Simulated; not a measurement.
# Sn3H8 at 3 levels of theory: results, times and hardware

Sn3H8 has 11 atoms, and is taken here as neutral and with spin multiplicity 3, which need not be its ground state. A run at the PBE0-D4/def2-TZVP level (198 basis functions) needed 11 s, on 4 threads of an Arm Neoverse V2. Every run below took under a minute.

Neighbour distances: Sn–Sn 2.78 Å, Sn–H 1.71 to 1.72 Å. Single points, computed with an electronic-structure code. Settings: def2-TZVP (198 functions); unrestricted; no search from other starts; core potential. Hardware for each run: 4 threads of an Arm Neoverse V2.
- PBE-D4 (started from an earlier run): 4.6 s; energy −647.49861 hartree
- r²SCAN-D4 (started from an earlier run): 11 s; energy −647.75392 hartree
- PBE0-D4: 11 s; energy −647.52933 hartree

No ratio to PBE-D4 is drawn for r²SCAN-D4 or PBE0-D4, because of different settings or a start from an earlier run.

The PBE0-D4 run was launched with `dft run in.yaml --threads 4 --pin off --events-out ev --progress --plain --max-ram 3916MiB`.

Each time is the wall time of a single run on a shared host, where other jobs can slow it. The program was a development build of December 2026, and later builds may differ in speed. Results belong to these settings; their convergence is not shown here.
